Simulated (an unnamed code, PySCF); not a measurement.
# C4H9BSi: results and run times by method

C4H9BSi (SMILES BC(C=C)=C[SiH3]) has 15 atoms, and is taken here as neutral and with spin multiplicity 1.

Neighbour distances include: Si–C 1.88 Å, C–C 1.33 to 1.46 Å, B–C 1.55 Å, Si–H 1.46 to 1.47 Å. Single points, computed with the unnamed code. Each run used 2 threads of an Intel Xeon at 2.7 GHz.

| Method | Basis | Energy (hartree) | HOMO–LUMO gap (eV) | Wall time | Notes |
| --- | --- | --- | --- | --- | --- |
| r²SCAN-D4 | def2-SVP (133 functions) | −471.73107 | 3.30 | 2.1 s | no search from other starts |
| HF | STO-3G (43 functions) | −464.74602 | – | 0.32 s |  |

No ratio is drawn from the two times, since the runs differ in settings.

Neighbour distances include: Si–C 1.88 Å, C–C 1.33 to 1.46 Å, B–C 1.55 Å, Si–H 1.46 to 1.47 Å. NMR calculation with field gradients and a triplet excitation, run with PySCF 2.14.0 (with in-house routines). Settings: pcSseg-1 (154 functions); density fitting; PBE0. Result: mean C shielding 34.6 ppm, mean H shielding 25.82 ppm, HOMO–LUMO gap 4.94 eV.

The r²SCAN-D4/def2-SVP run was launched with `dft run input.yaml --threads 2 --pin off --max-ram 5220MiB --events-out events.jsonl --progress --plain --runs-dir runs`.

Each time is the wall time of a single run on a shared host, where other jobs can slow it. The times of the unnamed code are those of a development build of December 2026. Unless noted, its times include a search for a lower state from other starts. Results belong to these settings; their convergence is not shown here.
